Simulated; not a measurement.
# Timings for BeGa48N48: PBE, HSE06 and more

The system is a supercell of composition BeGa48N48 with a charge of +2 per cell. A run at the HSE06 level (97 atoms, 1×1×1 shifted k mesh) finished in 53 s, on one NVIDIA GB300 GPU and 8 threads of an Arm Neoverse V2. Every run below took under five minutes.

Cell: 97 atoms, edges of 9.548, 11.025 and 10.371 Å, angles of 90°, 11.26 Å³ per atom. Single points with forces, populations and analysis of states, run with an electronic-structure code. Settings: a 1×1×1 shifted k mesh; no spin polarisation; symmetry off.

| Method | Basis | Gap (eV) | Largest force (eV/Å) | Wall time | Hardware |
| --- | --- | --- | --- | --- | --- |
| LDA | PAW, 420 eV | 2.94 | 0.135 | 12 s | 1 × NVIDIA H100 + 4 threads, AMD EPYC 7R13 (Zen 3) |
| PBE | PAW, 420 eV | 2.95 | 0.076 | 12 s | 1 × NVIDIA H100 + 4 threads, AMD EPYC 7R13 (Zen 3) |
| r²SCAN | PAW, 500 eV | 3.37 | 0.150 | 10 s | 1 × NVIDIA H100 + 4 threads, AMD EPYC 7R13 (Zen 3) |
| HSE06 | PAW, 420 eV | 4.22 | 0.220 | 53 s | 1 × NVIDIA GB300 + 8 threads, Arm Neoverse V2 |
| PBE0 | PAW, 420 eV | 4.95 | 0.215 | 90 s | 1 × NVIDIA H100 + 4 threads, AMD EPYC 7R13 (Zen 3) |

No ratio to PBE is drawn for r²SCAN, HSE06 or PBE0, because of different hardware or settings or a GPU on a shared host. From PBE to HSE06 the gap goes from 2.95 to 4.22 eV.

The HSE06 run was launched with `dft run in.yaml --threads 8 --pin off --max-ram 118750MiB --runs-dir r --events-out ev --progress --plain --backend cuda --devices 0,`.

Each time is the wall time of a single run on a shared host, where other jobs can slow it. Other jobs may have used the GPU too. The times of the program are those of a development build of December 2026. Gaps lie between the cell's highest filled and lowest empty level on the k mesh. Results belong to these settings; their convergence is not shown here.
